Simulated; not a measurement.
# Pb3: results and run times by method

Pb3 has 3 atoms, and is taken here with a charge of −1 and with spin multiplicity 2. A run at the CCSD(T)/def2-SVPD level (96 basis functions) took 15 s, on 4 threads of an Arm Neoverse V2, building on an earlier run. Every run below took under five minutes.

Neighbour distances: Pb–Pb 2.78 to 2.82 Å. Single points, run with an electronic-structure code. Settings: unrestricted; no search from other starts; core potential; started from an earlier run. Each one ran with 4 threads of an Arm Neoverse V2.
- PBE-D4 (def2-TZVPD, 168 functions; also forces): 31 s; energy −578.83139 hartree
- r²SCAN-D4 (def2-TZVPD, 168 functions): 62 s; energy −578.99904 hartree
- PBE0-D4 (def2-TZVPD, 168 functions): 38 s; energy −578.72567 hartree
- ωB97M-V (def2-TZVPD, 168 functions): 1.9 min; energy −578.48111 hartree
- B2PLYP (def2-TZVPD, 168 functions; 12 frozen orbitals): 36 s; energy −578.04265 hartree
- CCSD(T) (def2-SVPD, 96 functions; 12 frozen orbitals): 15 s; energy −575.89917 hartree, correlation energy −0.31675 hartree

No ratio to PBE-D4/def2-TZVPD is drawn for the higher levels, since the runs differ in settings. The highest filled level lies above zero in at least one run, where the extra charge is then held only by the finite basis. ⟨S²⟩ of the unrestricted determinant reaches 2.17, against 0.75 for a pure spin state. The T1 diagnostic reaches 0.048, so coupled cluster is less dependable here than usual.

The CCSD(T)/def2-SVPD run was launched with `dft run in.yaml --threads 4 --pin off --events-out ev --progress --plain --max-ram 3916MiB`.

Each time is the wall time of a single run on a host shared with other jobs, which makes it rough. The program was a development build of December 2026, and later builds may differ in speed. Results belong to these settings; their convergence is not shown here.
